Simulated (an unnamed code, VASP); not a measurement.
# FeNi: results and run times by method

The system is a crystal of composition FeNi. A run at the PBE0 level (2 atoms, 4×4×4 k mesh) took 49 s in the unnamed code, on 2 threads of an Arm Neoverse V1.

Starting cell: 2 atoms, space group Pm-3m, edges of 2.859 Å, angles of 90°, 11.69 Å³ per atom. Relaxation of cell and atoms, computed with the unnamed code. Further output: populations and fields on a grid. Settings: plane waves to 420 eV with PAW; a 20×20×20 k mesh; spin-polarised. PBE took 1.7 min on 1 thread of an Arm Neoverse V1. Result: relaxed volume 11.62 Å³/atom, no gap, net moment 3.51 μB.

Another cell: 2 atoms, space group Pm-3m, edges of 2.806 Å, angles of 90°, 11.05 Å³ per atom. Single point with forces, stress, DOS, Bader charges, populations and fields on a grid, computed with the unnamed code. Settings: plane waves to 420 eV with PAW; a 4×4×4 k mesh; spin-polarised. PBE0 took 49 s on 2 threads of an Arm Neoverse V1. Result: no gap, pressure 11.6 GPa, net moment 3.97 μB.

Another cell: 2 atoms, space group Pm-3m, edges of 2.922 Å, angles of 90°, 12.47 Å³ per atom. Single point, run with VASP 6.6.1. Settings: plane waves to 520 eV with PAW (Fe, Ni); a 6×6×6 k mesh; no spin polarisation; r²SCAN with 1 MPI rank on an Intel Xeon 6975P-C (Granite Rapids). Result: no gap, pressure −31.7 GPa.

The PBE0 run was launched with `dft run input.yaml --threads 2 --pin off --max-ram 5120MiB --backend cpu --events-out ev --progress --plain --runs-dir out`.

Each time is the wall time of a single run on a shared host, where other jobs can slow it. The times of the unnamed code are those of a development build of December 2026. With spin, its times can include a search for a lower state. The 4×4×4 mesh is coarse, and a denser one would cost more. Results belong to these settings; their convergence is not shown here.
